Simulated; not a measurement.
How long does CCSD(T) take for CH3ClTe?

CH3ClTe has 6 atoms, and is taken here as neutral and with spin multiplicity 1. A run at the CCSD(T)/def2-TZVPP level (165 basis functions) finished in 66 s, on 2 threads of an Arm Neoverse V2.

Neighbour distances: C–Cl 1.58 Å, Te–H 1.66 Å, Cl–H 1.52 Å. No bond of normal length joins CHCl and H2Te, which come within 2.89 Å. Single points, computed with an electronic-structure code. Settings: def2-TZVPP (165 functions); core potential. Hardware for each run: 2 threads of an Arm Neoverse V2.

Method     Energy (hartree)  Correlation energy (hartree)  HOMO–LUMO gap (eV)  Wall time  Notes
PBE-D4     −767.64532        –                             –                   2.4 s
r²SCAN-D4  −767.93133        –                             –                   4.8 s
B3LYP-D4   −767.99882        –                             –                   2.7 s
PBE0-D4    −767.68863        –                             3.17                2.5 s
ωB97M-V    −767.79690        –                             –                   9.0 s
CCSD(T)    −766.72531        −0.88758                      –                   66 s       10 frozen orbitals

At the same numerical settings on the same kind of machine, r²SCAN-D4 took about 2.0 times as long as PBE-D4, ωB97M-V about 3.7 times and CCSD(T) about 27 times.

The CCSD(T) run was launched with:
    dft run in.yaml --threads 2 --pin off --events-out ev --progress --plain --max-ram 4352MiB

Times are wall-clock times, each measured once on a shared host, where other jobs can slow it. The times of the program are those of a development build of December 2026. Unless noted, its times include a search for a lower state from other starts. The results hold for the settings shown, and need not be converged.
